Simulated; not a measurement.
How long does CCSD(T) take for C3H5Au?

C3H5Au (SMILES CC=[CH][Au]) has 9 atoms, and is taken here as neutral and with spin multiplicity 1. A run at the CCSD(T)/def2-TZVP level (163 basis functions) took 4.3 min, on 2 threads of an AMD EPYC (Zen 3). Every run below took under five minutes.

Neighbour distances: Au–C 2.00 Å, C–C 1.34 to 1.50 Å, C–H 1.09 to 1.10 Å. Single points, computed with an electronic-structure code. Settings: core potential. Each run used 2 threads of an AMD EPYC (Zen 3).

Method   Basis                       Energy (hartree)  Correlation energy (hartree)  HOMO–LUMO gap (eV)  Dipole (D)  Wall time  Notes
PBE0     def2-TZVPD (199 functions)  −252.91973        –                             4.92                0.57        22 s       also forces
CCSD(T)  def2-TZVP (163 functions)   −252.26293        −0.96319                      –                   –           4.3 min    3 frozen orbitals

No cost ratio is given, since the runs differ in settings.

The CCSD(T)/def2-TZVP run was launched with:
    dft run input.yaml --threads 2 --pin off --max-ram 4350MiB --events-out events.jsonl --progress --plain --runs-dir runs

Each time is the wall time of a single run on a shared host, where other jobs can slow it. The program was a development build of December 2026, and later builds may differ in speed. Unless noted, its times include a search for a lower state from other starts. Results belong to these settings; their convergence is not shown here.
